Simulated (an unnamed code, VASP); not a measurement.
HfTeS at 5 levels of theory: results, times and hardware

The system is a slab of composition HfTeS. A run at the HSE06 level (3 atoms, 6×6×1 k mesh) needed 1.8 min in the unnamed code, on 4 threads of an Arm Neoverse V1.

Cell: 3 atoms, edges of 3.723, 3.723 and 31.420 Å, angles of 90°, 90° and 120°. Single points with forces and stress, computed with the unnamed code. Settings: no spin polarisation.

Method  Basis        k mesh   Gap (eV)  Largest force (eV/Å)  Wall time  Hardware                                            Notes
PBE     PAW, 420 eV  6×6×1    0.24      0.232                 3.4 s      4 threads, Arm Neoverse V1                          also fields on a grid
r²SCAN  PAW, 500 eV  12×12×1  0.47      0.001                 17 s       4 threads, Arm Neoverse V1                          also bands on a path
HSE06   PAW, 420 eV  6×6×1    0.72      0.144                 1.8 min    4 threads, Arm Neoverse V1                          also fields on a grid
HSE06   PAW, 420 eV  6×6×1    0.72      0.144                 67 s       1 × NVIDIA H100 + 2 threads, AMD EPYC 7R13 (Zen 3)  also bands on a path and fields on a grid
PBE0    PAW, 420 eV  6×6×1    1.39      0.168                 3.2 min    4 threads, Arm Neoverse V1                          also bands on a path

At the same numerical settings on the same kind of machine, HSE06 (CPU) took about 33 times as long as PBE. No ratio to PBE is drawn for r²SCAN, HSE06 (GPU) or PBE0, since the runs differ in hardware or settings. From PBE to HSE06 (CPU) the gap goes from 0.24 to 0.72 eV.

The cell is the same as above. Single points with forces and stress, run with VASP 6.6.1. Settings: a 6×6×1 k mesh; no spin polarisation. Each run used 1 MPI rank on an Intel Xeon.

Method  Basis                       Gap (eV)  Largest force (eV/Å)  Notes
PBE     PAW (Hf_pv, S, Te), 400 eV  0.24      0.212
r²SCAN  PAW (Hf_pv, S, Te), 440 eV  0.47      0.071                 also fields on a grid
HSE06   PAW (Hf_pv, S, Te), 400 eV  0.74      0.245

From PBE to HSE06 the gap goes from 0.24 to 0.74 eV.

The starting cell is the same as above. Relaxation of the atoms and part of the cell, run with the unnamed code. Settings: plane waves to 420 eV with PAW; a 6×6×1 k mesh; no spin polarisation. HSE06 took 6.3 min on 4 threads of an Arm Neoverse V1. Result: gap 0.76 eV.

Another structure of this composition, at the start: 3 atoms, edges of 3.721, 3.721 and 31.420 Å, angles of 90°, 90° and 120°. Relaxations of the atoms and part of the cell, run with the unnamed code. Further output: fields on a grid. Settings: a 12×12×1 k mesh; no spin polarisation. Hardware for each run: 4 threads of an Arm Neoverse V1.

Method  Basis        Gap (eV)  Wall time
PBEsol  PAW, 420 eV  none      32 s
r²SCAN  PAW, 500 eV  0.47      69 s

No cost ratio is given, since the runs differ in settings.

The HSE06 (unnamed code, single point, CPU) run was launched with:
    dft run input.yaml --threads 4 --pin off --max-ram 4608MiB --backend cpu --events-out ev --progress --plain --runs-dir out

Each time is the wall time of a single run on a host shared with other jobs, which makes it rough. Other jobs may have used the GPU too. The unnamed code was a development build of December 2026, and later builds may differ in speed. Gaps lie between the cell's highest filled and lowest empty level on the k mesh. Results belong to these settings; their convergence is not shown here.
